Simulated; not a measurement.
How long does r²SCAN take for TiPd?

The system is a crystal of composition TiPd. A relaxation of cell and atoms at the r²SCAN level (4 atoms, 10×16×10 k mesh) finished in 86 s, on 1 thread of an AMD EPYC 9R45 (Zen 5). Every run below took under five minutes.

Starting cell: 4 atoms, space group Pmma, edges of 4.570, 2.775 and 4.876 Å, angles of 90°, 15.46 Å³ per atom. Relaxations of cell and atoms, computed with an electronic-structure code. Settings: no spin polarisation.

Method  Basis        k mesh    Relaxed volume (Å³/atom)  Gap (eV)  Wall time  Hardware                                               Notes
LDA     PAW, 420 eV  10×18×10  14.65                     none      2.7 min    1 thread, Intel Xeon Platinum 8488C (Sapphire Rapids)  also fields on a grid
PBEsol  PAW, 420 eV  10×18×10  15.09                     none      2.7 min    1 thread, Intel Xeon Platinum 8488C (Sapphire Rapids)  also fields on a grid
r²SCAN  PAW, 500 eV  10×16×10  15.44                     none      86 s       1 thread, AMD EPYC 9R45 (Zen 5)

No ratio to LDA is drawn for r²SCAN, since the runs differ in hardware and settings.

The r²SCAN run was launched with:
    dft run input.yaml --threads 1 --pin off --max-ram 2560MiB --backend cpu --events-out ev --progress --plain --runs-dir out

Each time is the wall time of a single run on a host shared with other jobs, which makes it rough. The program was a development build of December 2026, and later builds may differ in speed. Results belong to these settings; their convergence is not shown here.
